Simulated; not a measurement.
# How long does CCSD(T) take for BSiNH6F2?

BSiNH6F2 has 11 atoms, and is taken here as neutral and with spin multiplicity 1. A run at the CCSD(T)/def2-TZVPP level (250 basis functions) finished in 1.8 min, on 8 threads of an AMD EPYC 7R43 (Zen 3).

Neighbour distances: B–F 1.33 Å, B–N 1.39 Å, Si–H 1.48 to 1.49 Å, N–H 1.00 Å. No bond of normal length joins BNH2F2 and SiH4, which come within 2.87 Å. The geometry need not be a minimum. Single points, run with an electronic-structure code. Hardware for each run: 8 threads of an AMD EPYC 7R43 (Zen 3).

| Method | Basis | Energy (hartree) | Correlation energy (hartree) | HOMO–LUMO gap (eV) | Wall time | Notes |
| --- | --- | --- | --- | --- | --- | --- |
| LDA | def2-TZVPP (250 functions) | −569.46760 | – | – | 1.4 s |  |
| PBE-D4 | def2-TZVPP (250 functions) | −572.22112 | – | – | 2.1 s |  |
| B97M-V | def2-TZVPP (250 functions) | −572.53437 | – | – | 7.0 s |  |
| r²SCAN-D4 | def2-TZVPP (250 functions) | −572.52094 | – | – | 3.5 s |  |
| HF | STO-3G (35 functions) | −563.41695 | – | – | 0.30 s |  |
| B3LYP-D4 | def2-TZVPP (250 functions) | −572.72504 | – | – | 2.7 s |  |
| PBE0-D4 | def2-TZVPP (250 functions) | −572.26467 | – | 9.25 | 3.3 s |  |
| ωB97M-V | def2-TZVPP (250 functions) | −572.56379 | – | – | 7.0 s |  |
| B2PLYP | def2-TZVPP (250 functions) | −572.38409 | – | – | 4.7 s | 9 frozen orbitals |
| MP2 | def2-QZVPP (478 functions) | −571.79374 | −1.02829 | – | 19 s | 9 frozen orbitals |
| RPA@PBE | def2-TZVPP (250 functions) | −572.21773 | −1.53662 | – | 4.8 s | 9 frozen orbitals |
| CCSD(T) | def2-TZVPP (250 functions) | −571.76103 | −1.01765 | – | 1.8 min | 9 frozen orbitals |

At the same numerical settings on the same kind of machine, CCSD(T)/def2-TZVPP took about 23 times as long as B2PLYP/def2-TZVPP. No ratio to B2PLYP/def2-TZVPP is drawn for MP2/def2-QZVPP or RPA@PBE/def2-TZVPP, because of different settings or possibly different loads on the hosts.

The CCSD(T)/def2-TZVPP run was launched with `dft run in.yaml --threads 8 --pin off --events-out ev --progress --plain --max-ram 19148MiB`.

Times are wall-clock times, each measured once on a host shared with other jobs, which makes it rough. The program was a development build of December 2026, and later builds may differ in speed. Unless noted, its times include a search for a lower state from other starts. Results belong to these settings; their convergence is not shown here.
